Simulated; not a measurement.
# Timings for Na2N2H4: PBE, PBE0 and more

Na2N2H4 has 8 atoms, and is taken here as neutral and with spin multiplicity 3, which need not be its ground state. A run at the PBE0-D4/def2-TZVP level (150 basis functions) took 3.8 s, on 4 threads of an AMD EPYC 7B13 (Zen 3). Every run below took under ten seconds.

Neighbour distances: Na–Na 2.85 Å, Na–N 2.26 Å, N–H 1.02 Å. Single points, computed with an electronic-structure code. Settings: def2-TZVP (150 functions); unrestricted; no search from other starts. Hardware for each run: 4 threads of an AMD EPYC 7B13 (Zen 3).
- PBE-D4 (started from an earlier run): 1.7 s; energy −436.13203 hartree
- r²SCAN-D4 (started from an earlier run): 3.9 s; energy −436.36599 hartree
- PBE0-D4: 3.8 s; energy −436.14720 hartree

No ratio to PBE-D4 is drawn for r²SCAN-D4 or PBE0-D4, because of different settings or a start from an earlier run.

The PBE0-D4 run was launched with `dft run in.yaml --threads 4 --pin off --events-out ev --progress --plain --max-ram 3916MiB`.

Times are wall-clock times, each measured once on a shared host, where other jobs can slow it. The program was a development build of December 2026, and later builds may differ in speed. The results hold for the settings shown, and need not be converged.
